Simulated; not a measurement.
# Tl3Cl2: results and run times by method

Tl3Cl2 has 5 atoms, and is taken here with a charge of +1 and with spin multiplicity 3, which need not be its ground state. A run at the CCSD(T)/def2-SVP level (114 basis functions) finished in 23 s, on 4 threads of an Intel Xeon 6975P-C (Granite Rapids), building on an earlier run.

Neighbour distances: Tl–Tl 3.45 Å, Tl–Cl 2.68 Å. Single points, run with an electronic-structure code. Settings: unrestricted; no search from other starts; core potential; started from an earlier run. Each one ran with 4 threads of an Intel Xeon 6975P-C (Granite Rapids).

| Method | Basis | Energy (hartree) | Correlation energy (hartree) | Wall time | Notes |
| --- | --- | --- | --- | --- | --- |
| PBE-D4 | def2-TZVP (224 functions) | −1437.63232 | – | 2.6 s |  |
| r²SCAN-D4 | def2-TZVP (224 functions) | −1438.06568 | – | 6.0 s |  |
| PBE0-D4 | def2-TZVP (224 functions) | −1437.58014 | – | 7.0 s |  |
| ωB97M-V | def2-TZVP (224 functions) | −1437.58691 | – | 16 s |  |
| B2PLYP | def2-TZVP (224 functions) | −1436.94030 | – | 7.5 s | 22 frozen orbitals |
| MP2 | def2-TZVP (224 functions) | −1434.92577 | −1.43993 | 5.5 s | 22 frozen orbitals |
| CCSD(T) | def2-SVP (114 functions) | −1433.69461 | −0.52108 | 23 s | 22 frozen orbitals |

No ratio to PBE-D4/def2-TZVP is drawn for the higher levels, because of different settings or a start from an earlier run.

The CCSD(T)/def2-SVP run was launched with `dft run in.yaml --threads 4 --pin off --events-out ev --progress --plain --max-ram 8704MiB`.

Times are wall-clock times, each measured once on a shared host, where other jobs can slow it. The times of the program are those of a development build of December 2026. Results belong to these settings; their convergence is not shown here.
